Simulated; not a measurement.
# How long does CCSD(T) take for GeSiH2F3?

GeSiH2F3 (SMILES F[Si](F)(F)[GeH2]) has 7 atoms, and is taken here as neutral and with spin multiplicity 2. A run at the CCSD(T)/def2-SVP level (102 basis functions) finished in 20 s, on 2 threads of an Intel Xeon 6975P-C (Granite Rapids).

Neighbour distances: Ge–Si 2.34 Å, Si–F 1.61 Å, Ge–H 1.54 Å. Single points, run with an electronic-structure code. Settings: unrestricted. Hardware for each run: 2 threads of an Intel Xeon 6975P-C (Granite Rapids).

| Method | Basis | Energy (hartree) | Correlation energy (hartree) | Dipole (D) | Wall time | Notes |
| --- | --- | --- | --- | --- | --- | --- |
| PBE0 | def2-TZVPD (235 functions) | −2666.87835 | – | 2.35 | 7.5 s | also forces |
| MP2 | def2-TZVPP (211 functions) | −2665.21327 | −1.09562 | – | 4.5 s | 17 frozen orbitals |
| CCSD(T) | def2-SVP (102 functions) | −2664.23425 | −0.88929 | – | 20 s | 17 frozen orbitals |

No ratio to PBE0/def2-TZVPD is drawn for MP2/def2-TZVPP or CCSD(T)/def2-SVP, since the runs differ in settings.

Another geometry was used too. Neighbour distances: Ge–Si 2.32 Å, Si–F 1.59 Å, Ge–H 1.54 Å. Single point, run with an electronic-structure code. Settings: def2-SVP (102 functions); unrestricted; no search from other starts. r²SCAN-D4 took 1.5 s on 2 threads of an Intel Xeon 6975P-C (Granite Rapids). Result: energy −2666.62673 hartree.

The CCSD(T)/def2-SVP run was launched with `dft run input.yaml --threads 2 --pin off --max-ram 4350MiB --events-out events.jsonl --progress --plain --runs-dir runs`.

Times are wall-clock times, each measured once on a shared host, where other jobs can slow it. The times of the program are those of a development build of December 2026. Unless noted, its times include a search for a lower state from other starts. Results belong to these settings; their convergence is not shown here.
